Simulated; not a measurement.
# The cost of calculations on Li4Se2

Li4Se2 has 6 atoms, and is taken here as neutral and with spin multiplicity 3, which need not be its ground state. A run at the RPA@PBE/def2-TZVP level (152 basis functions) finished in 8.5 s, on 4 threads of an Arm Neoverse N1, building on an earlier run. Every run below took under a minute.

Neighbour distances: Li–Se 2.40 to 2.69 Å, Li–Li 2.78 to 3.18 Å. Single points, run with an electronic-structure code. Settings: def2-TZVP (152 functions); unrestricted; no search from other starts; started from an earlier run. Each run used 4 threads of an Arm Neoverse N1.

| Method | Energy (hartree) | Correlation energy (hartree) | Wall time | Notes |
| --- | --- | --- | --- | --- |
| PBE-D4 | −4832.57065 | – | 5.5 s |  |
| B97M-V | −4832.59054 | – | 25 s |  |
| r²SCAN-D4 | −4833.34332 | – | 14 s |  |
| B3LYP-D4 | −4833.48603 | – | 8.5 s |  |
| HSE06-D4 | −4832.74437 | – | 9.0 s |  |
| ωB97M-V | −4833.06890 | – | 30 s |  |
| PBE-QIDH | −4832.11237 | – | 12 s | 18 frozen orbitals |
| MP2 | −4830.37544 | −0.67955 | 5.5 s | 18 frozen orbitals |
| RPA@PBE | −4830.76779 | −1.12061 | 8.5 s | 18 frozen orbitals |

No ratio to PBE-D4 is drawn for the higher levels, because of a start from an earlier run.

The RPA@PBE run was launched with `dft run in.yaml --threads 4 --pin off --events-out ev --progress --plain --max-ram 3916MiB`.

Each time is the wall time of a single run on a host shared with other jobs, which makes it rough. The times of the program are those of a development build of December 2026. Results belong to these settings; their convergence is not shown here.
